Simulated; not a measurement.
# Timings for SrGa31O48: PBE, HSE06 and more

The system is a supercell of composition SrGa31O48 with a charge of −1 per cell. A run at the HSE06 level (80 atoms, 1×1×1 k mesh) needed 75 s, on 8 threads of an Intel Xeon Platinum 8488C (Sapphire Rapids), building on an earlier run. Every run below took under five minutes.

Cell: 80 atoms, edges of 10.798 Å, angles of 55.9°, 10.06 Å³ per atom. Single points with forces, run with an electronic-structure code. Settings: a 1×1×1 k mesh; no spin polarisation. Hardware for each run: 8 threads of an Intel Xeon Platinum 8488C (Sapphire Rapids).
- PBE (plane waves to 420 eV with PAW (an earlier set); started from an earlier run): 3.3 s; gap 2.16 eV, largest force 0.028 eV/Å
- r²SCAN (plane waves to 500 eV with PAW (an earlier set)): 10 s; gap 2.82 eV, largest force 0.246 eV/Å
- HSE06 (plane waves to 420 eV with PAW (an earlier set); started from an earlier run; also populations and analysis of states): 75 s; gap 3.97 eV, largest force 0.227 eV/Å

No ratio to PBE is drawn for r²SCAN or HSE06, since the runs differ in settings. The gap is 1.81 eV wider with HSE06 than with PBE.

The HSE06 run was launched with `dft run input.yaml --threads 8 --pin off --max-ram 19783MiB --backend cpu --events-out ev --progress --plain --runs-dir out`.

Times are wall-clock times, each measured once on a host shared with other jobs, which makes it rough. The times of the program are those of a development build of December 2026. Gaps lie between the cell's highest filled and lowest empty level on the k mesh. The 1×1×1 mesh is coarse, and a denser one would cost more. Results belong to these settings; their convergence is not shown here.
